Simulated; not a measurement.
# How long does CCSD(T) take for GaGeH4OF?

GaGeH4OF has 8 atoms, and is taken here as neutral and with spin multiplicity 1. A run at the CCSD(T)/def2-SVP level (112 basis functions) needed 45 s, on 2 threads of an AMD EPYC (Zen 3).

Neighbour distances include: Ga–Ge 2.50 Å, Ge–F 1.91 Å, Ga–O 2.03 Å, Ge–H 1.60 Å. Single points, run with an electronic-structure code. Each one ran with 2 threads of an AMD EPYC (Zen 3).

| Method | Basis | Energy (hartree) | Correlation energy (hartree) | HOMO–LUMO gap (eV) | Dipole (D) | Wall time | Notes |
| --- | --- | --- | --- | --- | --- | --- | --- |
| PBE0 | def2-TZVPD (224 functions) | −4178.75318 | – | 4.40 | 3.61 | 54 s | also forces |
| MP2 | def2-TZVPP (214 functions) | −4176.33134 | −0.98757 | – | – | 18 s | 20 frozen orbitals |
| CCSD(T) | def2-SVP (112 functions) | −4175.46530 | −0.85764 | – | – | 45 s | 20 frozen orbitals |

No ratio to PBE0/def2-TZVPD is drawn for MP2/def2-TZVPP or CCSD(T)/def2-SVP, since the runs differ in settings.

Another geometry was used too. Neighbour distances include: Ga–Ge 2.58 Å, Ge–F 1.92 Å, Ga–O 2.22 Å, Ge–H 1.68 Å. Single point, computed with an electronic-structure code. Settings: def2-SVP (112 functions); no search from other starts. r²SCAN-D4 took 5.4 s on 2 threads of an AMD EPYC (Zen 3). Result: energy −4178.60594 hartree.

The CCSD(T)/def2-SVP run was launched with `dft run input.yaml --threads 2 --pin off --max-ram 4350MiB --events-out events.jsonl --progress --plain --runs-dir runs`.

Each time is the wall time of a single run on a shared host, where other jobs can slow it. The program was a development build of December 2026, and later builds may differ in speed. Unless noted, its times include a search for a lower state from other starts. Results belong to these settings; their convergence is not shown here.
